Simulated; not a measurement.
# The cost of calculations on CH7AlN2

CH7AlN2 has 11 atoms, and is taken here as neutral and with spin multiplicity 1. A run at the CCSD(T)/def2-TZVPP level (233 basis functions) needed 85 s, on 4 threads of an Intel Xeon at 2.5 GHz. Every run below took under five minutes.

Neighbour distances: Al–N 1.77 Å, Al–C 1.95 Å, N–H 1.01 Å, C–H 1.09 Å. The geometry need not be a minimum. Single points, computed with an electronic-structure code. Hardware for each run: 4 threads of an Intel Xeon at 2.5 GHz.

| Method | Basis | Energy (hartree) | Correlation energy (hartree) | HOMO–LUMO gap (eV) | Wall time | Notes |
| --- | --- | --- | --- | --- | --- | --- |
| LDA | def2-TZVPP (233 functions) | −392.05662 | – | – | 2.4 s |  |
| PBE-D4 | def2-TZVPP (233 functions) | −394.08714 | – | – | 3.5 s |  |
| B97M-V | def2-TZVPP (233 functions) | −394.34082 | – | – | 10 s |  |
| r²SCAN-D4 | def2-TZVPP (233 functions) | −394.30448 | – | – | 5.5 s |  |
| HF | STO-3G (31 functions) | −388.06076 | – | – | 0.25 s |  |
| B3LYP-D4 | def2-TZVPP (233 functions) | −394.46004 | – | – | 5.5 s |  |
| PBE0-D4 | def2-TZVPP (233 functions) | −394.12595 | – | 7.09 | 4.6 s |  |
| ωB97M-V | def2-TZVPP (233 functions) | −394.32884 | – | – | 12 s |  |
| PBE-QIDH | def2-TZVPP (233 functions) | −394.01540 | – | – | 8.6 s | 8 frozen orbitals |
| MP2 | def2-QZVPP (451 functions) | −393.68256 | −0.74181 | – | 30 s | 8 frozen orbitals |
| RPA@PBE | def2-TZVPP (233 functions) | −394.02689 | −1.14113 | – | 10 s | 8 frozen orbitals |
| CCSD(T) | def2-TZVPP (233 functions) | −393.67980 | −0.75462 | – | 85 s | 8 frozen orbitals |

With matching settings and hardware, PBE-QIDH/def2-TZVPP took about 2.4 times as long as PBE-D4/def2-TZVPP, RPA@PBE/def2-TZVPP about 2.8 times and CCSD(T)/def2-TZVPP about 24 times. No ratio to PBE-D4/def2-TZVPP is drawn for MP2/def2-QZVPP, since the runs differ in settings.

The CCSD(T)/def2-TZVPP run was launched with `dft run in.yaml --threads 4 --pin off --events-out ev --progress --plain --max-ram 9574MiB`.

Each time is the wall time of a single run on a host shared with other jobs, which makes it rough. The times of the program are those of a development build of December 2026. Unless noted, its times include a search for a lower state from other starts. The results hold for the settings shown, and need not be converged.
